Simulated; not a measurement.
# The cost of calculations on CH5NaSi

CH5NaSi (SMILES [Na][CH2][SiH3]) has 8 atoms, and is taken here as neutral and with spin multiplicity 1. A geometry optimisation at the PBE0-D4/def2-TZVP level (130 basis functions) took 22 s, on 2 threads of an Arm Neoverse V2.

Neighbour distances: Si–C 1.85 Å, Na–C 2.36 Å, Si–H 1.48 Å, C–H 1.09 Å. Single points, run with an electronic-structure code. Hardware for each run: 1 thread of an Arm Neoverse V2.

| Method | Basis | Energy (hartree) | Wall time | Notes |
| --- | --- | --- | --- | --- |
| r²SCAN-D4 | def2-SVP (72 functions) | −492.60154 | 2.2 s | no search from other starts |
| HF | STO-3G (28 functions) | −485.70838 | 0.12 s |  |

No ratio is drawn from the two times, since the runs differ in settings.

Neighbour distances at the start: Si–C 1.85 Å, Na–C 2.36 Å, Si–H 1.48 Å, C–H 1.09 Å. Geometry optimisation, computed with an electronic-structure code. Settings: def2-TZVP (130 functions). PBE0-D4 took 22 s on 2 threads of an Arm Neoverse V2. Result: energy −492.61991 hartree, dipole 7.36 D.

The PBE0-D4/def2-TZVP run was launched with `dft run in.yaml --threads 2 --pin off --events-out ev --progress --plain --max-ram 4352MiB`.

Each time is the wall time of a single run on a shared host, where other jobs can slow it. The times of the program are those of a development build of December 2026. Unless noted, its times include a search for a lower state from other starts. The results hold for the settings shown, and need not be converged.
